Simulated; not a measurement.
# How long does CCSD(T) take for Pb5H6O8?

Pb5H6O8 has 19 atoms, and is taken here as neutral and with spin multiplicity 1. A run at the CCSD(T)/def2-SVP level (272 basis functions) finished in 42 s, on one NVIDIA H100 GPU and 2 threads of an AMD EPYC 7R13 (Zen 3), building on an earlier run. Every run below took under a minute.

Neighbour distances: Pb–Pb 3.35 to 3.43 Å, Pb–O 2.17 to 2.51 Å, O–H 0.98 to 1.06 Å. Single points, computed with an electronic-structure code. Settings: no search from other starts; core potential; started from an earlier run. Each one ran with one NVIDIA H100 GPU and 2 threads of an AMD EPYC 7R13 (Zen 3).

| Method | Basis | Energy (hartree) | Correlation energy (hartree) | HOMO–LUMO gap (eV) | Dipole (D) | Wall time | Notes |
| --- | --- | --- | --- | --- | --- | --- | --- |
| PBE-D4 | def2-TZVP (534 functions) | −1570.02536 | – | 3.27 | 0.10 | 8.0 s | density fitting; also forces |
| r²SCAN-D4 | def2-TZVP (534 functions) | −1570.62501 | – | 3.77 | 0.18 | 9.5 s | density fitting; also forces |
| HF | def2-TZVP (534 functions) | −1562.07320 | – | 10.03 | – | 3.9 s | density fitting |
| B3LYP-D4 | def2-TZVP (534 functions) | −1570.81994 | – | 4.63 | – | 4.8 s | density fitting |
| PBE0-D4 | def2-TZVP (534 functions) | −1569.79601 | – | 5.05 | – | 8.5 s | density fitting |
| MP2 | def2-TZVP (534 functions) | −1566.13833 | −4.06478 | – | – | 10 s | 28 frozen orbitals |
| RPA@PBE | def2-TZVP (534 functions) | −1567.32427 | −5.51291 | – | – | 15 s | 28 frozen orbitals |
| CCSD(T) | def2-SVP (272 functions) | −1563.48829 | −2.18472 | – | – | 42 s | 28 frozen orbitals |

No ratio to PBE-D4/def2-TZVP is drawn for the higher levels, because of different settings or a start from an earlier run.

The CCSD(T)/def2-SVP run was launched with `dft run in.yaml --threads 2 --pin off --events-out ev --progress --plain --max-ram 32768MiB --backend cuda --devices 0, --max-vram 18GiB`.

Each time is the wall time of a single run on a shared host, where other jobs can slow it. Other jobs may have used the GPU too. The times of the program are those of a development build of December 2026. The results hold for the settings shown, and need not be converged.
